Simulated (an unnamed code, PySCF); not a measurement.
What PBE cost for C4H3F

C4H3F (SMILES C#CC(=C)F) has 8 atoms, and is taken here as neutral and with spin multiplicity 1.

Neighbour distances: C–F 1.35 Å, C–C 1.20 to 1.41 Å, C–H 1.05 to 1.07 Å. Single points with forces, run with PySCF 2.14.0. Each run used 1 thread of an Intel Xeon at 2.7 GHz.

Method  Basis                      Energy (hartree)  HOMO–LUMO gap (eV)  Dipole (D)  Wall time  Notes
PBE     def2-SVPD (127 functions)  −253.49902        4.26                1.53        65 s
TPSS    pcseg-1 (85 functions)     −253.95421        4.47                1.56        53 s
HF      def2-SVP (85 functions)    −252.36001        12.63               1.95        5.7 s
B3LYP   6-31G* (81 functions)      −253.96277        5.99                1.44        25 s       Cartesian functions
PBE0    def2-SVP (85 functions)    −253.49075        6.38                1.56        26 s
TPSSh   def2-SVPD (127 functions)  −253.79970        5.23                1.62        90 s

At the same numerical settings on the same kind of machine, TPSSh/def2-SVPD took about 1.4 times as long as PBE/def2-SVPD. No ratio to PBE/def2-SVPD is drawn for TPSS/pcseg-1, B3LYP/6-31G* or PBE0/def2-SVP, since the runs differ in settings.

Another geometry was used too. Neighbour distances: C–F 1.34 Å, C–C 1.21 to 1.43 Å, C–H 1.07 to 1.09 Å. Single points, computed with the unnamed code. Each one ran with 2 threads of an Arm Neoverse V1.

Method   Basis                       Energy (hartree)  Correlation energy (hartree)  Notes
MP2      def2-TZVPP (197 functions)  −253.52101        −0.86226                      5 frozen orbitals
CCSD(T)  def2-SVP (85 functions)     −253.10872        −0.74858                      5 frozen orbitals

The CCSD(T)/def2-SVP run was launched with:
    dft run input.yaml --threads 2 --pin off --max-ram 5220MiB --events-out events.jsonl --progress --plain --runs-dir runs

Times are wall-clock times, each measured once on a host shared with other jobs, which makes it rough. The results hold for the settings shown, and need not be converged.
